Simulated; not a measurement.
# CH3BF at 6 levels of theory: results, times and hardware

CH3BF has 6 atoms, and is taken here as neutral and with spin multiplicity 2. A run at the CCSD(T)/def2-TZVPP level (135 basis functions) finished in 49 s, on 2 threads of an Arm Neoverse V2. Every run below took under a minute.

Neighbour distances: B–F 1.33 Å, C–H 1.12 Å, B–H 1.19 Å. No bond of normal length joins BH2F and CH, which come within 2.16 Å. Single points, run with an electronic-structure code. Settings: def2-TZVPP (135 functions); unrestricted. Each one ran with 2 threads of an Arm Neoverse V2.

| Method | Energy (hartree) | Correlation energy (hartree) | Wall time | Notes |
| --- | --- | --- | --- | --- |
| PBE-D4 | −164.27180 | – | 3.5 s |  |
| r²SCAN-D4 | −164.38625 | – | 10 s |  |
| B3LYP-D4 | −164.49331 | – | 4.0 s |  |
| PBE0-D4 | −164.28636 | – | 5.0 s |  |
| ωB97M-V | −164.41430 | – | 17 s |  |
| CCSD(T) | −164.17332 | −0.51241 | 49 s | 3 frozen orbitals |

No ratio to PBE-D4 is drawn for the higher levels, because of different settings or searches for a lower state. ⟨S²⟩ of the unrestricted determinant reaches 0.92, against 0.75 for a pure spin state.

The CCSD(T) run was launched with `dft run in.yaml --threads 2 --pin off --events-out ev --progress --plain --max-ram 4352MiB`.

Times are wall-clock times, each measured once on a host shared with other jobs, which makes it rough. The times of the program are those of a development build of December 2026. Unless noted, its times include a search for a lower state from other starts. The results hold for the settings shown, and need not be converged.
